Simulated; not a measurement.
How long does r²SCAN take for C2HBF3?

C2HBF3 (SMILES FC#C[BH-](F)F) has 7 atoms, and is taken here with a charge of −1 and with spin multiplicity 1. A run at the r²SCAN-D4/def2-SVPD level (137 basis functions) needed 2.2 s, on 2 threads of an Arm Neoverse V1. Every run below took under ten seconds.

Neighbour distances include: C–F 1.33 Å, B–F 1.42 Å, C–C 1.20 Å, B–C 1.60 Å. Single points, run with an electronic-structure code. Each one ran with 2 threads of an Arm Neoverse V1.

Method     Basis                      Energy (hartree)  Wall time  Notes
r²SCAN-D4  def2-SVPD (137 functions)  −400.79450        2.2 s      no search from other starts
HF         STO-3G (31 functions)      −393.78250        0.12 s

No cost ratio is given, since the runs differ in settings.

The r²SCAN-D4/def2-SVPD run was launched with:
    dft run input.yaml --threads 2 --pin off --max-ram 4350MiB --events-out events.jsonl --progress --plain --runs-dir runs

Times are wall-clock times, each measured once on a shared host, where other jobs can slow it. The program was a development build of December 2026, and later builds may differ in speed. Unless noted, its times include a search for a lower state from other starts. Results belong to these settings; their convergence is not shown here.
